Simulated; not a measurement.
# What r²SCAN and CCSD(T) cost for C6H6BBr

C6H6BBr (SMILES BrBc1ccccc1) has 14 atoms, and is taken here as neutral and with spin multiplicity 1. A run at the CCSD(T)/def2-SVP level (160 basis functions) finished in 65 s, on 4 threads of an Arm Neoverse V1. Every run below took under five minutes.

Neighbour distances include: B–Br 1.92 Å, C–C 1.40 to 1.42 Å, B–C 1.54 Å, C–H 1.10 Å. Single points, run with an electronic-structure code. Each run used 4 threads of an Arm Neoverse V1.

| Method | Basis | Energy (hartree) | Correlation energy (hartree) | Wall time | Notes |
| --- | --- | --- | --- | --- | --- |
| MP2 | def2-TZVPP (349 functions) | −2829.24564 | −1.31353 | 14 s | 16 frozen orbitals |
| CCSD(T) | def2-SVP (160 functions) | −2828.52242 | −1.17799 | 65 s | 16 frozen orbitals |

No cost ratio is given, since the runs differ in settings.

Another geometry was used too. Neighbour distances include: B–Br 1.87 Å, C–C 1.38 to 1.40 Å, B–C 1.54 Å, C–H 1.08 Å. Single point, run with an electronic-structure code. Settings: def2-SVP (160 functions); no search from other starts. r²SCAN-D4 took 2.5 s on 4 threads of an Arm Neoverse V1. Result: energy −2830.63219 hartree.

The CCSD(T)/def2-SVP run was launched with `dft run input.yaml --threads 4 --pin off --max-ram 7830MiB --events-out events.jsonl --progress --plain --runs-dir runs`.

Each time is the wall time of a single run on a shared host, where other jobs can slow it. The times of the program are those of a development build of December 2026. Unless noted, its times include a search for a lower state from other starts. Results belong to these settings; their convergence is not shown here.
